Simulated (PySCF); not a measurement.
# What WP04 and B3LYP cost for C4H6ClFS

C4H6ClFS (SMILES CC(=S)C(F)CCl) has 13 atoms, and is taken here as neutral and with spin multiplicity 1. A run at the B3LYP/def2-SVP level (136 basis functions) finished in 22 s in PySCF, on 1 thread of an Intel Xeon at 2.5 GHz.

Neighbour distances include: C–Cl 1.78 Å, C–S 1.62 Å, C–F 1.38 Å, C–C 1.48 to 1.53 Å. NMR calculation with field gradients, run with PySCF 2.14.0 (with in-house routines). Settings: pcSseg-1 (163 functions); density fitting; continuum solvent, tetrahydrofuran. WP04 took 66 s on 1 thread of an Intel Xeon at 2.5 GHz. Result: mean C shielding 50.8 ppm, mean H shielding 27.86 ppm, HOMO–LUMO gap 3.44 eV.

The geometry is the same as above. Single point, computed with PySCF 2.14.0 (with in-house routines). Settings: def2-SVP (136 functions); density fitting; continuum solvent, tetrahydrofuran. B3LYP took 22 s on 1 thread of an Intel Xeon at 2.5 GHz. Result: energy −1113.82268 hartree, HOMO–LUMO gap 4.05 eV, dipole 1.69 D.

Times are wall-clock times, each measured once on a host shared with other jobs, which makes it rough. Results belong to these settings; their convergence is not shown here.
